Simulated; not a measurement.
# The cost of calculations on C2H6GaN

C2H6GaN has 10 atoms, and is taken here with a charge of +1 and with spin multiplicity 2. A run at the CCSD(T)/cc-pVDZ level (99 basis functions) finished in 3.0 min, on 1 thread of an Arm Neoverse V2. Every run below took under five minutes.

Neighbour distances include: Ga–N 1.83 Å, C–N 1.38 Å, C–C 1.33 Å, Ga–H 1.56 Å. Single points, computed with an electronic-structure code. Settings: cc-pVDZ (99 functions); unrestricted. Each one ran with 1 thread of an Arm Neoverse V2.

| Method | Energy (hartree) | Correlation energy (hartree) | Wall time | Notes |
| --- | --- | --- | --- | --- |
| PBE | −2058.61409 | – | 16 s |  |
| SVWN5 | −2054.85367 | – | 9.6 s |  |
| r²SCAN | −2058.99673 | – | 41 s |  |
| HF | −2056.63873 | – | 12 s |  |
| B3LYP | −2059.14142 | – | 22 s |  |
| BHLYP | −2058.98543 | – | 22 s |  |
| PBE0 | −2058.67394 | – | 23 s |  |
| B2PLYP | −2058.53028 | – | 38 s | 12 frozen orbitals |
| MP2 | −2057.11641 | −0.47768 | 13 s | 12 frozen orbitals |
| CCSD(T) | −2057.18741 | −0.54868 | 3.0 min | 12 frozen orbitals |

No ratio to PBE is drawn for the higher levels, because of different settings or searches for a lower state. MP2 gives 87 % of the correlation energy of CCSD(T).

The CCSD(T) run was launched with `dft run molecule.yaml --threads 1 --pin off --max-ram 2610MiB --events-out events.jsonl --progress --plain --runs-dir runs`.

Times are wall-clock times, each measured once on a shared host, where other jobs can slow it. The times of the program are those of a development build of December 2026. Unless noted, its times include a search for a lower state from other starts. The results hold for the settings shown, and need not be converged.
